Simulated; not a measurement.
CaSn3: results and run times by method

The system is a crystal of composition CaSn3. A relaxation of cell and atoms at the r²SCAN level (4 atoms, 10×10×10 k mesh) finished in 61 s, on 1 thread of an Arm Neoverse V2.

Starting cell: 4 atoms, space group Pm-3m, edges of 4.742 Å, angles of 90°, 26.65 Å³ per atom. Relaxations of cell and atoms, computed with an electronic-structure code. Settings: a 10×10×10 k mesh; no spin polarisation.

Method      Basis        Relaxed volume (Å³/atom)  Gap (eV)  Wall time  Hardware                   Notes
PBE-D3(BJ)  PAW, 420 eV  25.87                     none      45 s       1 thread, Arm Neoverse V1  also fields on a grid
r²SCAN      PAW, 500 eV  26.54                     none      61 s       1 thread, Arm Neoverse V2

No ratio is drawn from the two times, since the runs differ in hardware and settings.

The r²SCAN run was launched with:
    dft run input.yaml --threads 1 --pin off --max-ram 2560MiB --backend cpu --events-out ev --progress --plain --runs-dir out

Each time is the wall time of a single run on a host shared with other jobs, which makes it rough. The times of the program are those of a development build of December 2026. The results hold for the settings shown, and need not be converged.
